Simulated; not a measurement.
# YCrO4: results and run times by method

The system is a crystal of composition YCrO4. A relaxation of cell and atoms at the r²SCAN level (12 atoms, 5×5×5 k mesh) needed 2.8 min, on 4 threads of an Intel Xeon at 2.7 GHz. Every run below took under five minutes.

Starting cell: 12 atoms, space group I4_1/a, edges of 6.648 Å, angles of 135.8°, 135.8° and 64.3°, 11.73 Å³ per atom. Relaxations of cell and atoms, run with an electronic-structure code. Further output: populations and fields on a grid. Settings: plane waves to 520 eV with PAW; a 5×5×5 k mesh; spin-polarised.

| Method | Relaxed volume (Å³/atom) | Gap (eV) | Net moment (μB) | Wall time | Hardware |
| --- | --- | --- | --- | --- | --- |
| PBE | 11.99 | none | 2.00 | 1.9 min | 4 threads, Intel Xeon at 2.7 GHz |
| PBEsol | 11.52 | none | 2.00 | 68 s | 4 threads, Arm Neoverse V1 |
| r²SCAN | 11.72 | none | 2.00 | 2.8 min | 4 threads, Intel Xeon at 2.7 GHz |

No ratio to PBE is drawn for r²SCAN, because of possibly different states.

The r²SCAN run was launched with `dft run input.yaml --threads 4 --pin off --max-ram 10240MiB --backend cpu --events-out ev --progress --plain --runs-dir out`.

Each time is the wall time of a single run on a shared host, where other jobs can slow it. The times of the program are those of a development build of December 2026. With spin, its times can include a search for a lower state. Some runs may not have reached the lowest state. The results hold for the settings shown, and need not be converged.
